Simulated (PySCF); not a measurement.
# Timings for C7H10N2: B97-2 and PBE0

C7H10N2 (SMILES [H]N=CC(=CC#C)N(C)C) has 19 atoms, and is taken here as neutral and with spin multiplicity 1. A run at the PBE0/def2-SVP level (176 basis functions) finished in 20 s in PySCF, on 1 thread of an Arm Neoverse N1. Every run below took under a minute.

Neighbour distances: C–N 1.26 to 1.45 Å, C–C 1.20 to 1.47 Å, N–H 1.02 Å, C–H 1.05 to 1.10 Å. NMR calculation with field gradients, run with PySCF 2.14.0 (with in-house routines). Settings: 6-31G* (146 functions); density fitting. B97-2 took 34 s on 1 thread of an Arm Neoverse N1. Result: mean C shielding 107.6 ppm, mean H shielding 28.11 ppm, HOMO–LUMO gap 4.18 eV.

The geometry is the same as above. Single point, run with PySCF 2.14.0 (with in-house routines). Settings: def2-SVP (176 functions); density fitting. PBE0 took 20 s on 1 thread of an Arm Neoverse N1. Result: energy −381.40932 hartree, HOMO–LUMO gap 4.44 eV, dipole 2.88 D.

Each time is the wall time of a single run on a host shared with other jobs, which makes it rough. The results hold for the settings shown, and need not be converged.
